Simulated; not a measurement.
# How long does PBE0 take for C6H18Al3F3?

C6H18Al3F3 has 30 atoms, and is taken here as neutral and with spin multiplicity 3, which need not be its ground state. A run at the PBE0-D4/def2-SVP level (270 basis functions) took 34 s, on 4 threads of an Arm Neoverse V2.

Neighbour distances: Al–F 1.83 Å, Al–C 1.94 Å, C–H 1.10 Å. Single points, run with an electronic-structure code. Settings: def2-SVP (270 functions); unrestricted; no search from other starts. Each one ran with 4 threads of an Arm Neoverse V2.

| Method | Energy (hartree) | Wall time | Notes |
| --- | --- | --- | --- |
| PBE-D4 | −1264.79571 | 14 s | started from an earlier run |
| r²SCAN-D4 | −1265.47269 | 76 s | started from an earlier run |
| PBE0-D4 | −1264.89882 | 34 s |  |

No ratio to PBE-D4 is drawn for r²SCAN-D4 or PBE0-D4, because of different settings or a start from an earlier run.

The PBE0-D4 run was launched with `dft run in.yaml --threads 4 --pin off --events-out ev --progress --plain --max-ram 6963MiB`.

Each time is the wall time of a single run on a shared host, where other jobs can slow it. The times of the program are those of a development build of December 2026. Results belong to these settings; their convergence is not shown here.
